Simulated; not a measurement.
# What CAM-B3LYP and B3LYP cost for ZrH3OCl3

ZrH3OCl3 has 8 atoms, and is taken here as neutral and with spin multiplicity 1. A geometry optimisation at the B3LYP-D4/def2-SVP level (114 basis functions) needed 50 s, on 2 threads of an Arm Neoverse V1.

Neighbour distances at the start: Zr–Cl 2.33 to 2.34 Å, Zr–H 1.85 Å, O–H 0.97 to 0.99 Å. No bond of normal length joins ZrHCl3 and H2O, which come within 1.87 Å. Geometry optimisation, computed with an electronic-structure code. Settings: def2-SVP (114 functions); core potential. B3LYP-D4 took 50 s on 2 threads of an Arm Neoverse V1. Result: energy −1504.51313 hartree, dipole 5.12 D.

Neighbour distances at the start: Zr–Cl 2.32 to 2.33 Å, Zr–H 1.85 Å, O–H 0.97 to 0.99 Å. No bond of normal length joins ZrHCl3 and H2O, which come within 1.87 Å. Geometry optimisation, run with an electronic-structure code. Settings: def2-SVP (114 functions); core potential. CAM-B3LYP took 24 s on 4 threads of an Arm Neoverse V2. Result: energy −1504.40863 hartree, dipole 5.39 D.

The B3LYP-D4 run was launched with `dft run input.yaml --threads 2 --pin off --max-ram 3072MiB --backend cpu --events-out ev --progress --plain --runs-dir out`.

Each time is the wall time of a single run on a host shared with other jobs, which makes it rough. The program was a development build of December 2026, and later builds may differ in speed. Unless noted, its times include a search for a lower state from other starts. Results belong to these settings; their convergence is not shown here.
